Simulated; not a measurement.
# GaP2H: results and run times by method

GaP2H has 4 atoms, and is taken here with a charge of +1 and with spin multiplicity 2. A run at the CCSDT(Q)/cc-pVDZ level (68 basis functions) finished in 2.4 min, on 1 thread of an Intel Xeon Platinum 8488C (Sapphire Rapids).

Neighbour distances: Ga–P 2.45 Å, P–P 1.94 Å, P–H 1.61 Å. Single points, run with an electronic-structure code. Settings: cc-pVDZ (68 functions). Each run used 1 thread of an Intel Xeon Platinum 8488C (Sapphire Rapids).

| Method | Energy (hartree) | Correlation energy (hartree) | Wall time | Notes |
| --- | --- | --- | --- | --- |
| PBE | −2607.20884 | – | 3.1 s | unrestricted |
| revPBE | −2607.54978 | – | 2.9 s | unrestricted |
| r²SCAN | −2607.73650 | – | 6.5 s | unrestricted; also forces |
| HF | −2604.98508 | – | 7.5 s | unrestricted |
| B3LYP | −2607.89480 | – | 3.5 s | unrestricted |
| BHLYP | −2607.77637 | – | 3.7 s | unrestricted |
| ωB97M-V | −2607.66203 | – | 14 s | unrestricted; also forces |
| B2PLYP | −2607.12866 | – | 4.2 s | 24 frozen orbitals; unrestricted |
| RPA@PBE | −2605.40296 | −0.46763 | 5.5 s | 24 frozen orbitals; unrestricted |
| CCSD(T) | −2605.30441 | −0.33287 | 22 s | 19 frozen orbitals; restricted open-shell |
| CCSDT(Q) | −2605.28816 | −0.30307 | 2.4 min | 24 frozen orbitals; unrestricted |

No ratio to PBE is drawn for the higher levels, because of different settings or searches for a lower state. ⟨S²⟩ of the unrestricted determinant reaches 1.21, against 0.75 for a pure spin state. The T1 diagnostic reaches 0.072, so coupled cluster is less dependable here than usual.

The CCSDT(Q) run was launched with `dft run in.yaml --threads 1 --pin off --events-out ev --progress --plain --max-ram 2393MiB`.

Each time is the wall time of a single run on a host shared with other jobs, which makes it rough. The program was a development build of December 2026, and later builds may differ in speed. Unless noted, its times include a search for a lower state from other starts. The results hold for the settings shown, and need not be converged.
